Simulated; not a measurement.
# The cost of calculations on C8H15HfNO2

C8H15HfNO2 has 27 atoms, and is taken here as neutral and with spin multiplicity 1. A run at the CCSD(T)/def2-TZVPP level (607 basis functions) finished in 1.7 min, on one NVIDIA H100 GPU and 11 threads of an AMD EPYC 7R13 (Zen 3). Every run below took under five minutes.

Neighbour distances include: Hf–O 1.93 to 1.98 Å, Hf–N 2.05 Å, Hf–C 2.53 to 3.13 Å, C–O 1.38 Å. Single points, run with an electronic-structure code. Settings: core potential. Each run used one NVIDIA H100 GPU and 11 threads of an AMD EPYC 7R13 (Zen 3).

| Method | Basis | Energy (hartree) | Correlation energy (hartree) | HOMO–LUMO gap (eV) | Dipole (D) | Wall time | Notes |
| --- | --- | --- | --- | --- | --- | --- | --- |
| LDA | def2-TZVPP (607 functions) | −562.93663 | – | 3.68 | – | 2.8 s |  |
| revPBE-D4 | def2-TZVPP (607 functions) | −567.43629 | – | 3.85 | – | 2.5 s |  |
| B97M-V | def2-TZVPP (607 functions) | −567.45761 | – | 4.29 | – | 3.8 s |  |
| r²SCAN-D4 | def2-TZVPP (607 functions) | −567.22616 | – | 4.21 | 1.14 | 3.7 s | also forces |
| HSE06-D4 | def2-TZVPP (607 functions) | −566.85518 | – | 5.12 | – | 3.0 s |  |
| PBE0-D4 | def2-TZVPP (607 functions) | −566.88627 | – | 5.89 | – | 2.5 s |  |
| ωB97X-V | def2-TZVPP (607 functions) | −567.31022 | – | 10.00 | – | 3.7 s |  |
| PBE-QIDH | def2-TZVPP (607 functions) | −566.72178 | – | – | – | 4.4 s | 11 frozen orbitals |
| MP2 | def2-QZVPP (1158 functions) | −566.28356 | −2.55972 | – | – | 7.0 s | 11 frozen orbitals |
| RPA@PBE | def2-TZVPP (607 functions) | −567.29059 | −3.72830 | – | – | 6.5 s | 11 frozen orbitals |
| CCSD(T) | def2-TZVPP (607 functions) | −566.23048 | −2.53039 | – | – | 1.7 min | 11 frozen orbitals |

No ratio to LDA/def2-TZVPP is drawn for the higher levels, because of different settings or a GPU on a shared host.

The CCSD(T)/def2-TZVPP run was launched with `dft run in.yaml --threads 11 --pin off --events-out ev --progress --plain --max-ram 166912MiB --backend cuda --devices 0, --max-vram 75GiB`.

Times are wall-clock times, each measured once on a host shared with other jobs, which makes it rough. The times of the program are those of a development build of December 2026. Unless noted, its times include a search for a lower state from other starts. The results hold for the settings shown, and need not be converged.
